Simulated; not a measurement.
# Ga15N16 at 3 levels of theory: results, times and hardware

The system is a supercell of composition Ga15N16 with a charge of −3 per cell. A run at the HSE06 level (31 atoms, 1×1×1 shifted k mesh) took 34 s, on one NVIDIA H100 GPU and 2 threads of an AMD EPYC 7R13 (Zen 3), building on an earlier run.

Cell: 31 atoms, edges of 6.437, 6.437 and 10.487 Å, angles of 90°, 90° and 120°, 12.14 Å³ per atom. Single points with forces, run with an electronic-structure code. Settings: a 1×1×1 shifted k mesh; no spin polarisation. Each one ran with one NVIDIA H100 GPU and 2 threads of an AMD EPYC 7R13 (Zen 3).

| Method | Basis | Gap (eV) | Largest force (eV/Å) | Wall time | Notes |
| --- | --- | --- | --- | --- | --- |
| PBE | PAW (an earlier set), 550 eV | 2.69 | 0.013 | 3.7 s |  |
| r²SCAN | PAW (an earlier set), 500 eV | 3.14 | 0.362 | 2.9 s |  |
| HSE06 | PAW (an earlier set), 420 eV | 4.19 | 0.421 | 34 s | started from an earlier run; also populations and analysis of states |

No ratio to PBE is drawn for r²SCAN or HSE06, since the runs differ in settings. At one k point in this cell, the results of HSE06 may be off.

Times are wall-clock times, each measured once on a shared host, where other jobs can slow it. Other jobs may have used the GPU too. The times of the program are those of a development build of December 2026. Gaps lie between the cell's highest filled and lowest empty level on the k mesh. The 1×1×1 mesh is coarse, and a denser one would cost more. The results hold for the settings shown, and need not be converged.
